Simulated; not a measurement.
# Timings for C5H8S2: r²SCAN, CCSD(T) and more

C5H8S2 (SMILES C=C1SCCCS1) has 15 atoms, and is taken here as neutral and with spin multiplicity 1. A run at the CCSD(T)/def2-SVP level (146 basis functions) needed 27 s, on 4 threads of an Arm Neoverse V2.

Neighbour distances: C–S 1.78 to 1.83 Å, C–C 1.34 to 1.53 Å, C–H 1.09 to 1.10 Å. Single points, run with an electronic-structure code. Each run used 4 threads of an Arm Neoverse V2.

| Method | Basis | Energy (hartree) | Correlation energy (hartree) | Wall time | Notes |
| --- | --- | --- | --- | --- | --- |
| MP2 | def2-TZVPP (351 functions) | −990.30798 | −1.18599 | 13 s | 15 frozen orbitals |
| CCSD(T) | def2-SVP (146 functions) | −989.69018 | −1.06041 | 27 s | 15 frozen orbitals |

No ratio is drawn from the two times, since the runs differ in settings.

Another geometry was used too. Neighbour distances: C–S 1.77 to 1.83 Å, C–C 1.33 to 1.52 Å, C–H 1.08 to 1.09 Å. Single point, run with an electronic-structure code. Settings: def2-SVP (146 functions); no search from other starts. r²SCAN-D4 took 2.1 s on 4 threads of an Arm Neoverse V2. Result: energy −991.14666 hartree.

The CCSD(T)/def2-SVP run was launched with `dft run input.yaml --threads 4 --pin off --max-ram 7830MiB --events-out events.jsonl --progress --plain --runs-dir runs`.

Times are wall-clock times, each measured once on a host shared with other jobs, which makes it rough. The times of the program are those of a development build of December 2026. Unless noted, its times include a search for a lower state from other starts. Results belong to these settings; their convergence is not shown here.
